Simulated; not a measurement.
The cost of calculations on ZnSi7O15

The system is a supercell of composition ZnSi7O15 with a charge of +1 per cell. A run at the HSE06 level (23 atoms, 1×1×1 shifted k mesh) finished in 49 s, on 8 threads of an Arm Neoverse V2, building on an earlier run. Every run below took under a minute.

Cell: 23 atoms, edges of 8.726, 8.726 and 7.186 Å, angles of 65.7°, 65.7° and 48.6°, 15.93 Å³ per atom. Single points with forces, run with an electronic-structure code. Settings: a 1×1×1 shifted k mesh; spin-polarised; total moment held. Each run used 8 threads of an Arm Neoverse V2.

Method  Basis                         Gap (eV)  Largest force (eV/Å)  Net moment (μB)  Wall time  Notes
LDA     PAW (an earlier set), 420 eV  0.14      0.800                 1.00             3.9 s
PBE     PAW (an earlier set), 550 eV  0.22      0.015                 1.00             5.8 s
r²SCAN  PAW (an earlier set), 500 eV  0.38      0.664                 1.00             7.9 s
HSE06   PAW (an earlier set), 420 eV  1.09      1.656                 1.00             49 s       started from an earlier run; also populations, field gradients and analysis of states

No ratio to PBE is drawn for r²SCAN or HSE06, since the runs differ in settings. The gap is 0.95 eV wider with HSE06 than with LDA. At one k point in this cell, the results of HSE06 may be off.

The HSE06 run was launched with:
    dft run input.yaml --threads 8 --pin off --max-ram 19783MiB --backend cpu --events-out ev --progress --plain --runs-dir out

Times are wall-clock times, each measured once on a host shared with other jobs, which makes it rough. The program was a development build of December 2026, and later builds may differ in speed. With spin, its times can include a search for a lower state. Gaps lie between the cell's highest filled and lowest empty level on the k mesh. The 1×1×1 mesh is coarse, and a denser one would cost more. Results belong to these settings; their convergence is not shown here.
